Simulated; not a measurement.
# CH8Al2SSi: results and run times by method

CH8Al2SSi has 13 atoms, and is taken here as neutral and with spin multiplicity 1. A run at the CCSD(T)/def2-TZVPP level (311 basis functions) took 3.0 min, on 4 threads of an Intel Xeon 6975P-C (Granite Rapids).

Neighbour distances include: Si–S 2.14 Å, Al–Si 2.44 Å, Al–Al 2.56 Å, C–S 1.83 Å. Single points, computed with an electronic-structure code. Each run used 4 threads of an Intel Xeon 6975P-C (Granite Rapids).

| Method | Basis | Energy (hartree) | Correlation energy (hartree) | HOMO–LUMO gap (eV) | Dipole (D) | Wall time | Notes |
| --- | --- | --- | --- | --- | --- | --- | --- |
| BLYP-D4 | def2-TZVPP (311 functions) | −1215.52939 | – | 3.31 | – | 2.5 s |  |
| revPBE-D4 | def2-TZVPP (311 functions) | −1215.32429 | – | 3.35 | – | 2.3 s |  |
| B97M-V | def2-TZVPP (311 functions) | −1215.26766 | – | 3.81 | – | 7.5 s |  |
| r²SCAN-D4 | def2-TZVPP (311 functions) | −1215.41346 | – | 3.75 | 1.42 | 4.3 s | also forces |
| HSE06-D4 | def2-TZVPP (311 functions) | −1214.98315 | – | 4.38 | – | 4.4 s |  |
| LC-ωPBE | def2-TZVPP (311 functions) | −1215.14818 | – | 9.70 | – | 3.2 s |  |
| PBE0-D4 | def2-TZVPP (311 functions) | −1215.01311 | – | 5.14 | – | 4.1 s |  |
| B2PLYP | def2-TZVPP (311 functions) | −1215.01090 | – | – | – | 7.5 s | 21 frozen orbitals |
| MP2 | def2-QZVPP (577 functions) | −1213.63555 | −0.69871 | – | – | 27 s | 21 frozen orbitals |
| RPA@PBE | def2-TZVPP (311 functions) | −1214.03316 | −1.20691 | – | – | 6.0 s | 21 frozen orbitals |
| CCSD(T) | def2-TZVPP (311 functions) | −1213.65478 | −0.75436 | – | – | 3.0 min | 21 frozen orbitals |

On like hardware and at like settings, B2PLYP/def2-TZVPP took about 3.0 times as long as BLYP-D4/def2-TZVPP, RPA@PBE/def2-TZVPP about 2.4 times and CCSD(T)/def2-TZVPP about 72 times. No ratio to BLYP-D4/def2-TZVPP is drawn for r²SCAN-D4/def2-TZVPP or MP2/def2-QZVPP, since the runs differ in settings.

The CCSD(T)/def2-TZVPP run was launched with `dft run in.yaml --threads 4 --pin off --events-out ev --progress --plain --max-ram 10444MiB`.

Times are wall-clock times, each measured once on a shared host, where other jobs can slow it. The times of the program are those of a development build of December 2026. Unless noted, its times include a search for a lower state from other starts. Results belong to these settings; their convergence is not shown here.
